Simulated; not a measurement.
ZnF2 at 2 levels of theory: results, times and hardware

The system is a crystal of composition ZnF2. A run at the r²SCAN level (9 atoms, 6×6×6 k mesh) needed 25 s, on 4 threads of an Intel Xeon 6975P-C (Granite Rapids). Every run below took under a minute.

Cell: 9 atoms, space group P-31m, edges of 5.228, 5.228 and 4.540 Å, angles of 90°, 90° and 120°, 11.94 Å³ per atom. Single points with forces and stress, run with an electronic-structure code. Settings: no spin polarisation. Each run used 4 threads of an Intel Xeon 6975P-C (Granite Rapids).

Method  Basis        k mesh  Gap (eV)  Pressure (GPa)  Largest force (eV/Å)  Wall time  Notes
PBE     PAW, 420 eV  6×6×4   3.44      0.0             0.002                 1.0 s
r²SCAN  PAW, 500 eV  6×6×6   4.15      −6.1            0.123                 25 s       also bands on a path, DOS, Bader charges and populations

No ratio is drawn from the two times, since the runs differ in settings.

The r²SCAN run was launched with:
    dft run input.yaml --threads 4 --pin off --max-ram 8192MiB --backend cpu --events-out ev --progress --plain --runs-dir out

Times are wall-clock times, each measured once on a host shared with other jobs, which makes it rough. The times of the program are those of a development build of December 2026. Gaps are read on the k mesh, which can miss the band edges. The results hold for the settings shown, and need not be converged.
